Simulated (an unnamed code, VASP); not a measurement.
# SrCaWZnO6: results and run times by method

The system is a crystal of composition SrCaWZnO6. A run at the r²SCAN level (10 atoms, 6×6×6 k mesh) finished in 6.7 s in the unnamed code, on 2 threads of an Intel Xeon 6975P-C (Granite Rapids).

Cell: 10 atoms, space group F-43m, edges of 5.669 Å, angles of 60°, 12.89 Å³ per atom. Single point with forces, stress and fields on a grid, computed with VASP 6.6.1. Settings: plane waves to 600 eV with PAW (Ca_sv, O, Sr_sv, W_sv, Zn); a 6×6×6 k mesh; no spin polarisation; PBE. Result: gap 2.78 eV, pressure −2.8 GPa, largest force 0.441 eV/Å.

Another cell: 10 atoms, space group F-43m, edges of 5.601 Å, angles of 60°, 12.43 Å³ per atom. Single point with forces and stress, computed with the unnamed code. Settings: plane waves to 500 eV with PAW; a 6×6×6 k mesh; no spin polarisation. r²SCAN took 6.7 s on 2 threads of an Intel Xeon 6975P-C (Granite Rapids). Result: gap 3.14 eV, pressure −2.7 GPa, largest force 0.326 eV/Å.

The r²SCAN run was launched with `dft run input.yaml --threads 2 --pin off --max-ram 3584MiB --backend cpu --events-out ev --progress --plain --runs-dir out`.

Each time is the wall time of a single run on a host shared with other jobs, which makes it rough. The times of the unnamed code are those of a development build of December 2026. Gaps are read on the k mesh, which can miss the band edges. Results belong to these settings; their convergence is not shown here.
